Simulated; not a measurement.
# C4H12Mo at 4 levels of theory: results, times and hardware

C4H12Mo has 17 atoms, and is taken here with a charge of +1 and with spin multiplicity 2. A run at the CCSD(T)/def2-SVP level (147 basis functions) took 3.0 min, on 4 threads of an Arm Neoverse V1, building on an earlier run. Every run below took under five minutes.

Neighbour distances: Mo–C 2.08 Å, C–H 1.11 Å. Single points, computed with an electronic-structure code. Settings: unrestricted; no search from other starts; core potential. Each run used 4 threads of an Arm Neoverse V1.
- PBE-D4 (def2-TZVP, 236 functions; started from an earlier run): 12 s; energy −227.42012 hartree
- r²SCAN-D4 (def2-TZVP, 236 functions; started from an earlier run): 13 s; energy −227.55159 hartree
- PBE0-D4 (def2-TZVP, 236 functions): 18 s; energy −227.39589 hartree
- CCSD(T) (def2-SVP, 147 functions; 4 frozen orbitals; started from an earlier run): 3.0 min; energy −226.56018 hartree, correlation energy −1.03785 hartree

No ratio to PBE-D4/def2-TZVP is drawn for r²SCAN-D4/def2-TZVP, PBE0-D4/def2-TZVP or CCSD(T)/def2-SVP, because of different settings or a start from an earlier run.

The CCSD(T)/def2-SVP run was launched with `dft run in.yaml --threads 4 --pin off --events-out ev --progress --plain --max-ram 4787MiB`.

Times are wall-clock times, each measured once on a shared host, where other jobs can slow it. The program was a development build of December 2026, and later builds may differ in speed. Results belong to these settings; their convergence is not shown here.
